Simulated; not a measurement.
# La2PdO4 at 2 levels of theory: results, times and hardware

The system is a crystal of composition La2PdO4. A run at the r²SCAN level (7 atoms, 8×8×8 k mesh) finished in 9.0 s, on 4 threads of an Arm Neoverse V2. Every run below took under five minutes.

Cell: 7 atoms, space group I4/mmm, edges of 6.916 Å, angles of 145.8°, 145.8° and 49.1°, 14.86 Å³ per atom. Single points with forces, stress and bands on a path, run with an electronic-structure code. Settings: an 8×8×8 k mesh; no spin polarisation. Each run used 4 threads of an Arm Neoverse V2.
- PBE (plane waves to 420 eV with PAW): 6.5 s; no gap, pressure 2.1 GPa, largest force 0.087 eV/Å
- r²SCAN (plane waves to 500 eV with PAW): 9.0 s; no gap, pressure 0.0 GPa, largest force 0.000 eV/Å

No ratio is drawn from the two times, since the runs differ in settings.

Starting cell: 7 atoms, space group I4/mmm, edges of 6.963 Å, angles of 145.9°, 145.9° and 49°, 15.11 Å³ per atom. Relaxation of cell and atoms, computed with an electronic-structure code. Settings: plane waves to 500 eV with PAW; an 8×8×8 k mesh; no spin polarisation. r²SCAN took 68 s on 2 threads of an AMD EPYC 7R13 (Zen 3). Result: relaxed volume 14.86 Å³/atom, no gap.

The r²SCAN (single point) run was launched with `dft run input.yaml --threads 4 --pin off --max-ram 7372MiB --backend cpu --events-out ev --progress --plain --runs-dir out`.

Times are wall-clock times, each measured once on a host shared with other jobs, which makes it rough. The program was a development build of December 2026, and later builds may differ in speed. The results hold for the settings shown, and need not be converged.
